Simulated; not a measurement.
The cost of calculations on CH4FNSi

CH4FNSi has 8 atoms, and is taken here with a charge of +1 and with spin multiplicity 2. A run at the r²SCAN-D4/def2-SVP level (80 basis functions) took 1.1 s, on 2 threads of an Intel Xeon 6975P-C (Granite Rapids). Every run below took under ten seconds.

Neighbour distances include: Si–F 1.60 Å, Si–C 2.11 Å, C–N 1.37 Å, N–H 1.01 Å. Single points, run with an electronic-structure code. Settings: unrestricted. Each run used 2 threads of an Intel Xeon 6975P-C (Granite Rapids).

Method     Basis                    Energy (hartree)  Wall time  Notes
r²SCAN-D4  def2-SVP (80 functions)  −483.95341        1.1 s      no search from other starts
HF         STO-3G (28 functions)    −476.90169        0.14 s

No ratio is drawn from the two times, since the runs differ in settings.

The r²SCAN-D4/def2-SVP run was launched with:
    dft run input.yaml --threads 2 --pin off --max-ram 4350MiB --events-out events.jsonl --progress --plain --runs-dir runs

Times are wall-clock times, each measured once on a shared host, where other jobs can slow it. The program was a development build of December 2026, and later builds may differ in speed. Unless noted, its times include a search for a lower state from other starts. Results belong to these settings; their convergence is not shown here.
